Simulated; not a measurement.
# Timings for Ga16GeN14: PBE, HSE06 and more

The system is a supercell of composition Ga16GeN14 with a charge of +2 per cell. A run at the HSE06 level (31 atoms, 1×1×1 shifted k mesh) finished in 33 s, on one NVIDIA H100 GPU and 2 threads of an AMD EPYC 7R13 (Zen 3), building on an earlier run. Every run below took under a minute.

Cell: 31 atoms, edges of 6.437, 6.437 and 10.487 Å, angles of 90°, 90° and 120°, 12.14 Å³ per atom. Single points with forces, computed with an electronic-structure code. Settings: a 1×1×1 shifted k mesh; spin-polarised; total moment held. Hardware for each run: one NVIDIA H100 GPU and 2 threads of an AMD EPYC 7R13 (Zen 3).
- PBE (plane waves to 550 eV with PAW (an earlier set)): 5.2 s; gap 0.33 eV, largest force 0.029 eV/Å, net moment 2.00 μB
- r²SCAN (plane waves to 500 eV with PAW (an earlier set)): 2.7 s; gap 0.63 eV, largest force 0.259 eV/Å, net moment 2.00 μB
- HSE06 (plane waves to 420 eV with PAW (an earlier set); started from an earlier run; also populations, field gradients and analysis of states): 33 s; gap 1.26 eV, largest force 0.374 eV/Å, net moment 2.00 μB

No ratio to PBE is drawn for r²SCAN or HSE06, since the runs differ in settings. At one k point in this cell, the results of HSE06 may be off.

Each time is the wall time of a single run on a shared host, where other jobs can slow it. Other jobs may have used the GPU too. The times of the program are those of a development build of December 2026. With spin, its times can include a search for a lower state. Gaps lie between the cell's highest filled and lowest empty level on the k mesh. The 1×1×1 mesh is coarse, and a denser one would cost more. Results belong to these settings; their convergence is not shown here.
